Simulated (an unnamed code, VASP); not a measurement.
Mg15NO16 at 4 levels of theory: results, times and hardware

The system is a supercell of composition Mg15NO16 with a charge of +1 per cell. A run at the HSE06 level (32 atoms, 1×1×1 shifted k mesh) needed 9.1 s in the unnamed code, on 8 threads of an AMD EPYC 9R45 (Zen 5), building on an earlier run.

Cell: 32 atoms, edges of 7.369 Å, angles of 109.5°, 9.63 Å³ per atom. Single points with forces, run with the unnamed code. Settings: a 1×1×1 shifted k mesh; no spin polarisation. Hardware for each run: 8 threads of an AMD EPYC 9R45 (Zen 5).

Method  Basis                         Gap (eV)  Largest force (eV/Å)  Wall time  Notes
LDA     PAW (an earlier set), 420 eV  1.83      0.754                 1.1 s
PBE     PAW (an earlier set), 550 eV  1.85      0.031                 1.3 s
r²SCAN  PAW (an earlier set), 500 eV  2.13      0.542                 1.9 s
HSE06   PAW (an earlier set), 420 eV  3.29      1.816                 9.1 s      started from an earlier run; also populations and analysis of states

No ratio to PBE is drawn for r²SCAN or HSE06, since the runs differ in settings. The gap is 1.46 eV wider with HSE06 than with LDA.

The cell is the same as above. Single points with forces and stress, computed with VASP 6.6.1. Settings: a 1×1×1 shifted k mesh; no spin polarisation; symmetry off. Each run used 1 MPI rank on an AMD EPYC (Zen 5).

Method  Basis                   Largest force (eV/Å)  Notes
PBE     PAW (Mg, N, O), 520 eV  0.338                 also fields on a grid
r²SCAN  PAW (Mg, N, O), 580 eV  0.140
HSE06   PAW (Mg, N, O), 520 eV  1.302                 PRECFOCK = Fast

The HSE06 (unnamed code) run was launched with:
    dft run input.yaml --threads 8 --pin off --max-ram 19783MiB --backend cpu --events-out ev --progress --plain --runs-dir out

Each time is the wall time of a single run on a shared host, where other jobs can slow it. The unnamed code was a development build of December 2026, and later builds may differ in speed. Gaps lie between the cell's highest filled and lowest empty level on the k mesh. The 1×1×1 mesh is coarse, and a denser one would cost more. Results belong to these settings; their convergence is not shown here.
